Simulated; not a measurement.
The cost of calculations on SiPNH2

SiPNH2 (SMILES N#[Si]P) has 5 atoms, and is taken here as neutral and with spin multiplicity 1. A run at the r²SCAN-D4/def2-SVP level (60 basis functions) finished in 3.6 s, on 1 thread of an Intel Xeon at 2.5 GHz (Skylake/Cascade Lake).

Neighbour distances: Si–P 2.22 Å, Si–N 1.56 Å, P–H 1.40 Å. Single points, computed with an electronic-structure code. Hardware for each run: 1 thread of an Intel Xeon at 2.5 GHz (Skylake/Cascade Lake).

Method     Basis                    Energy (hartree)  Wall time  Notes
r²SCAN-D4  def2-SVP (60 functions)  −686.36033        3.6 s      no search from other starts
HF         STO-3G (25 functions)    −677.25141        0.67 s

No ratio is drawn from the two times, since the runs differ in settings. A busy host probably lengthened the run of r²SCAN-D4/def2-SVP.

The r²SCAN-D4/def2-SVP run was launched with:
    dft run input.yaml --threads 1 --pin off --max-ram 2610MiB --events-out events.jsonl --progress --plain --runs-dir runs

Each time is the wall time of a single run on a host shared with other jobs, which makes it rough. The times of the program are those of a development build of December 2026. Unless noted, its times include a search for a lower state from other starts. The results hold for the settings shown, and need not be converged.
